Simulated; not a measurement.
# How long does CCSD(T) take for C4H6ClF?

C4H6ClF (SMILES C=CCC(F)Cl) has 12 atoms, and is taken here as neutral and with spin multiplicity 1. A run at the CCSD(T)/def2-TZVPP level (281 basis functions) finished in 6.4 min, on 4 threads of an Arm Neoverse V2.

Neighbour distances: C–Cl 1.78 Å, C–F 1.36 Å, C–C 1.32 to 1.51 Å, C–H 1.08 to 1.10 Å. Single points, run with an electronic-structure code. Hardware for each run: 4 threads of an Arm Neoverse V2.

| Method | Basis | Energy (hartree) | Correlation energy (hartree) | HOMO–LUMO gap (eV) | Dipole (D) | Wall time | Notes |
| --- | --- | --- | --- | --- | --- | --- | --- |
| BLYP-D4 | def2-TZVPP (281 functions) | −716.10286 | – | 5.52 | – | 2.7 s |  |
| revPBE-D4 | def2-TZVPP (281 functions) | −716.03702 | – | 5.58 | – | 2.7 s |  |
| B97M-V | def2-TZVPP (281 functions) | −716.02181 | – | 6.05 | – | 13 s |  |
| r²SCAN-D4 | def2-TZVPP (281 functions) | −716.00656 | – | 6.00 | 2.05 | 7.0 s | also forces |
| HSE06-D4 | def2-TZVPP (281 functions) | −715.72020 | – | 6.94 | – | 4.5 s |  |
| LC-ωPBE | def2-TZVPP (281 functions) | −715.88778 | – | 12.83 | – | 3.4 s |  |
| PBE0-D4 | def2-TZVPP (281 functions) | −715.74183 | – | 7.72 | – | 4.2 s |  |
| B2PLYP | def2-TZVPP (281 functions) | −715.84374 | – | – | – | 8.0 s | 10 frozen orbitals |
| MP2 | def2-QZVPP (535 functions) | −715.20396 | −1.18620 | – | – | 38 s | 10 frozen orbitals |
| RPA@PBE | def2-TZVPP (281 functions) | −715.70223 | −1.77282 | – | – | 8.0 s | 10 frozen orbitals |
| CCSD(T) | def2-TZVPP (281 functions) | −715.18979 | −1.19594 | – | – | 6.4 min | 10 frozen orbitals |

At the same numerical settings on the same kind of machine, B2PLYP/def2-TZVPP took about 3.0 times as long as BLYP-D4/def2-TZVPP, RPA@PBE/def2-TZVPP about 3.0 times and CCSD(T)/def2-TZVPP about 140 times. No ratio to BLYP-D4/def2-TZVPP is drawn for r²SCAN-D4/def2-TZVPP or MP2/def2-QZVPP, since the runs differ in settings.

The CCSD(T)/def2-TZVPP run was launched with `dft run in.yaml --threads 4 --pin off --events-out ev --progress --plain --max-ram 10444MiB`.

Each time is the wall time of a single run on a shared host, where other jobs can slow it. The program was a development build of December 2026, and later builds may differ in speed. Unless noted, its times include a search for a lower state from other starts. Results belong to these settings; their convergence is not shown here.
